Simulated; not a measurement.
# Timings for Ga3H: PBE, CCSDT(Q) and more

Ga3H has 4 atoms, and is taken here as neutral and with spin multiplicity 1. A run at the CCSDT(Q)/cc-pVTZ level (143 basis functions) took 49 s, on one NVIDIA H100 GPU and 2 threads of an AMD EPYC 7R13 (Zen 3). Every run below took under five minutes.

Neighbour distances: Ga–Ga 2.70 Å, Ga–H 1.63 Å. Single points, computed with an electronic-structure code. Settings: cc-pVTZ (143 functions).

| Method | Energy (hartree) | Correlation energy (hartree) | Dipole (D) | Wall time | Hardware | Notes |
| --- | --- | --- | --- | --- | --- | --- |
| PBE | −5774.35524 | – | – | 60 s | 1 thread, AMD EPYC 7R13 (Zen 3) | unrestricted |
| revPBE | −5774.81435 | – | – | 62 s | 1 thread, AMD EPYC 7R13 (Zen 3) | unrestricted |
| r²SCAN | −5775.18592 | – | 1.23 | 2.7 min | 1 thread, AMD EPYC 7R13 (Zen 3) | unrestricted; also forces |
| HF | −5770.41352 | – | – | 92 s | 1 thread, AMD EPYC 7R13 (Zen 3) | unrestricted |
| B3LYP | −5775.38604 | – | – | 73 s | 1 thread, AMD EPYC 7R13 (Zen 3) | unrestricted |
| PBE0 | −5774.46597 | – | 1.21 | 73 s | 1 thread, AMD EPYC 7R13 (Zen 3) | unrestricted; also forces |
| ωB97M-V | −5774.90973 | – | 1.15 | 3.4 min | 1 thread, AMD EPYC 7R13 (Zen 3) | unrestricted; also forces |
| B2PLYP | −5773.98187 | – | – | 87 s | 1 thread, AMD EPYC 7R13 (Zen 3) | 42 frozen orbitals; unrestricted |
| RPA@PBE | −5770.70252 | −0.36451 | – | 85 s | 1 thread, AMD EPYC 7R13 (Zen 3) | 42 frozen orbitals; unrestricted |
| CCSD(T) | −5770.61337 | −0.21438 | – | 47 s | 1 thread, AMD EPYC 7R13 (Zen 3) | 42 frozen orbitals; also forces |
| CCSDT(Q) | −5770.61566 | −0.20214 | – | 49 s | 1 × NVIDIA H100 + 2 threads, AMD EPYC 7R13 (Zen 3) | 42 frozen orbitals; unrestricted |

No ratio to PBE is drawn for the higher levels, because of different hardware or settings or searches for a lower state. ⟨S²⟩ of the unrestricted determinant reaches 1.19, against 0.00 for a pure spin state. The T1 diagnostic reaches 0.099, so coupled cluster is less dependable here than usual. A busy host probably lengthened the runs of PBE and PBE0.

The CCSDT(Q) run was launched with `dft run in.yaml --threads 2 --pin off --events-out ev --progress --plain --max-ram 16896MiB --backend cuda --devices 0, --max-vram 18GiB`.

Times are wall-clock times, each measured once on a shared host, where other jobs can slow it. Other jobs may have used the GPU too. The program was a development build of December 2026, and later builds may differ in speed. Unless noted, its times include a search for a lower state from other starts. The results hold for the settings shown, and need not be converged.
